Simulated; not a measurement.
# Timings for CaH2O2: PBE, CCSD(T) and more

CaH2O2 has 5 atoms, and is taken here with a charge of +1 and with spin multiplicity 2. A run at the CCSD(T)/def2-TZVPP level (126 basis functions) took 12 s, on 4 threads of an Intel Xeon 6975P-C (Granite Rapids), building on an earlier run. Every run below took under a minute.

Neighbour distances: Ca–O 2.03 Å, O–H 0.95 Å. Single points, run with an electronic-structure code. Settings: unrestricted. Hardware for each run: 4 threads of an Intel Xeon 6975P-C (Granite Rapids).

| Method | Basis | Energy (hartree) | Correlation energy (hartree) | Wall time | Notes |
| --- | --- | --- | --- | --- | --- |
| PBE-D4 | def2-TZVP (110 functions) | −828.71004 | – | 1.1 s | no search from other starts; started from an earlier run |
| r²SCAN-D4 | def2-TZVP (110 functions) | −828.97710 | – | 2.0 s | no search from other starts; started from an earlier run |
| PBE0-D4 | def2-TZVP (110 functions) | −828.73413 | – | 3.5 s |  |
| CCSD(T) | def2-TZVPP (126 functions) | −828.20007 | −0.68590 | 12 s | 7 frozen orbitals; no search from other starts; started from an earlier run |

No ratio to PBE-D4/def2-TZVP is drawn for r²SCAN-D4/def2-TZVP, PBE0-D4/def2-TZVP or CCSD(T)/def2-TZVPP, because of different settings or a start from an earlier run.

The CCSD(T)/def2-TZVPP run was launched with `dft run in.yaml --threads 4 --pin off --events-out ev --progress --plain --max-ram 3916MiB`.

Times are wall-clock times, each measured once on a shared host, where other jobs can slow it. The times of the program are those of a development build of December 2026. Unless noted, its times include a search for a lower state from other starts. Results belong to these settings; their convergence is not shown here.
